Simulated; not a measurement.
# BSnSiH3ClF at 2 levels of theory: results, times and hardware

BSnSiH3ClF (SMILES B[Si]#[Sn][F].Cl) has 8 atoms, and is taken here as neutral and with spin multiplicity 1. A run at the r²SCAN-D4/def2-SVP level (105 basis functions) took 1.1 s, on 2 threads of an Intel Xeon 6975P-C (Granite Rapids).

Neighbour distances include: Sn–Si 2.59 Å, Sn–F 2.06 Å, B–Si 1.90 Å, Cl–H 1.43 Å. No bond of normal length joins BSnSiH2F and HCl, which come within 1.68 Å. Single points, computed with an electronic-structure code. Each run used 2 threads of an Intel Xeon 6975P-C (Granite Rapids).
- r²SCAN-D4 (def2-SVP, 105 functions; no search from other starts; core potential): 1.1 s; energy −1090.05525 hartree, HOMO–LUMO gap 1.49 eV
- HF (STO-3G, 58 functions): 0.62 s; energy −6827.46554 hartree

No ratio is drawn from the two times, since the runs differ in settings.

The r²SCAN-D4/def2-SVP run was launched with `dft run input.yaml --threads 2 --pin off --max-ram 4350MiB --events-out events.jsonl --progress --plain --runs-dir runs`.

Each time is the wall time of a single run on a shared host, where other jobs can slow it. The program was a development build of December 2026, and later builds may differ in speed. Unless noted, its times include a search for a lower state from other starts. Results belong to these settings; their convergence is not shown here.
